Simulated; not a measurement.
# Ge6Si: results and run times by method

Ge6Si has 7 atoms, and is taken here with a charge of +1 and with spin multiplicity 2. A run at the PBE0-D4/def2-SVP level (210 basis functions) needed 1.7 min, on 4 threads of an Intel Xeon Platinum 8175M (Skylake). Every run below took under five minutes.

Neighbour distances: Ge–Ge 2.67 to 2.74 Å, Ge–Si 2.57 to 2.73 Å. Single points, computed with an electronic-structure code. Settings: def2-SVP (210 functions); unrestricted; no search from other starts. Each one ran with 4 threads of an Intel Xeon Platinum 8175M (Skylake).

| Method | Energy (hartree) | Wall time | Notes |
| --- | --- | --- | --- |
| PBE-D4 | −12747.76332 | 51 s | started from an earlier run |
| revPBE-D4 | −12748.78132 | 53 s | started from an earlier run |
| PBE0-D4 | −12748.06747 | 1.7 min |  |

No ratio to PBE-D4 is drawn for PBE0-D4, since the runs differ in settings.

The PBE0-D4 run was launched with `dft run in.yaml --threads 4 --pin off --events-out ev --progress --plain --max-ram 4787MiB`.

Each time is the wall time of a single run on a host shared with other jobs, which makes it rough. The program was a development build of December 2026, and later builds may differ in speed. Results belong to these settings; their convergence is not shown here.
